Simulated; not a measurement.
Timings for SnH3SO: PBE, CCSD(T) and more

SnH3SO has 6 atoms, and is taken here with a charge of −1 and with spin multiplicity 1. A run at the CCSD(T)/def2-TZVPPD level (198 basis functions) took 1.9 min, on 2 threads of an Arm Neoverse V1. Every run below took under five minutes.

Neighbour distances: Sn–S 2.61 Å, S–O 1.52 Å, Sn–H 1.78 Å, S–H 1.38 Å. Single points, computed with an electronic-structure code. Settings: def2-TZVPPD (198 functions); core potential. Each one ran with 2 threads of an Arm Neoverse V1.

Method     Energy (hartree)  Correlation energy (hartree)  HOMO–LUMO gap (eV)  Wall time  Notes
PBE-D4     −689.34844        –                             –                   2.7 s
r²SCAN-D4  −689.60929        –                             –                   5.5 s
B3LYP-D4   −689.69712        –                             –                   3.7 s
PBE0-D4    −689.37782        –                             4.26                3.6 s
ωB97M-V    −689.48585        –                             –                   13 s
CCSD(T)    −688.34123        −0.82204                      –                   1.9 min    10 frozen orbitals

With matching settings and hardware, r²SCAN-D4 took about 2.1 times as long as PBE-D4, ωB97M-V about 4.9 times and CCSD(T) about 42 times.

The CCSD(T) run was launched with:
    dft run in.yaml --threads 2 --pin off --events-out ev --progress --plain --max-ram 4352MiB

Each time is the wall time of a single run on a shared host, where other jobs can slow it. The program was a development build of December 2026, and later builds may differ in speed. Unless noted, its times include a search for a lower state from other starts. The results hold for the settings shown, and need not be converged.
